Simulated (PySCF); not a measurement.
# C6H10BNSi at 2 levels of theory: results, times and hardware

C6H10BNSi (SMILES [SiH3]NB1C=CC=CC=C1) has 19 atoms, and is taken here as neutral and with spin multiplicity 1. An NMR calculation at the PBE0/pcSseg-1 level (210 basis functions) took 69 s in PySCF, on 1 thread of an Arm Neoverse N1. Every run below took under five minutes.

Neighbour distances include: Si–N 1.75 Å, B–N 1.43 Å, C–C 1.36 to 1.43 Å, B–C 1.55 Å. NMR calculations, computed with PySCF 2.14.0 (with in-house routines). Settings: pcSseg-1 (210 functions); density fitting. Each run used 1 thread of an Arm Neoverse N1.

| Method | Mean C shielding (ppm) | Mean H shielding (ppm) | HOMO–LUMO gap (eV) | Wall time | Notes |
| --- | --- | --- | --- | --- | --- |
| PBE0 | 36.0 | 25.15 | 4.63 | 69 s | continuum solvent, cyclohexane |
| ωB97X-D | 36.0 | 25.40 | 8.02 | 86 s |  |

No cost ratio is given, since the runs differ in settings.

Each time is the wall time of a single run on a shared host, where other jobs can slow it. Results belong to these settings; their convergence is not shown here.
